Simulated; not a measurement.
# C4H9NO3Ru: results and run times by method

C4H9NO3Ru has 18 atoms, and is taken here as neutral and with spin multiplicity 3, which need not be its ground state. A run at the PBE0-D4/def2-TZVP level (342 basis functions) took 54 s, on 4 threads of an Arm Neoverse V1, building on an earlier run. Every run below took under a minute.

Neighbour distances include: Ru–O 1.68 to 1.75 Å, Ru–N 1.81 Å, C–N 1.42 Å, C–C 1.53 to 1.54 Å. Single points, run with an electronic-structure code. Settings: unrestricted; no search from other starts. Each one ran with 4 threads of an Arm Neoverse V1.

| Method | Basis | Energy (hartree) | Wall time | Notes |
| --- | --- | --- | --- | --- |
| PBE-D4 | def2-TZVP (342 functions) | −532.84127 | 17 s | core potential; started from an earlier run |
| revPBE-D4 | def2-TZVP (342 functions) | −533.28486 | 17 s | core potential; started from an earlier run |
| r²SCAN-D4 | def2-TZVP (342 functions) | −533.10466 | 33 s | core potential; started from an earlier run |
| HF | STO-3G (76 functions) | −4827.84776 | 3.1 s |  |
| PBE0-D4 | def2-TZVP (342 functions) | −532.73951 | 54 s | core potential; started from an earlier run |

No ratio to PBE-D4/def2-TZVP is drawn for r²SCAN-D4/def2-TZVP or PBE0-D4/def2-TZVP, because of a start from an earlier run. ⟨S²⟩ of the unrestricted determinant reaches 3.52, against 2.00 for a pure spin state.

The PBE0-D4/def2-TZVP run was launched with `dft run in.yaml --threads 4 --pin off --events-out ev --progress --plain --max-ram 4787MiB`.

Times are wall-clock times, each measured once on a shared host, where other jobs can slow it. The program was a development build of December 2026, and later builds may differ in speed. Results belong to these settings; their convergence is not shown here.
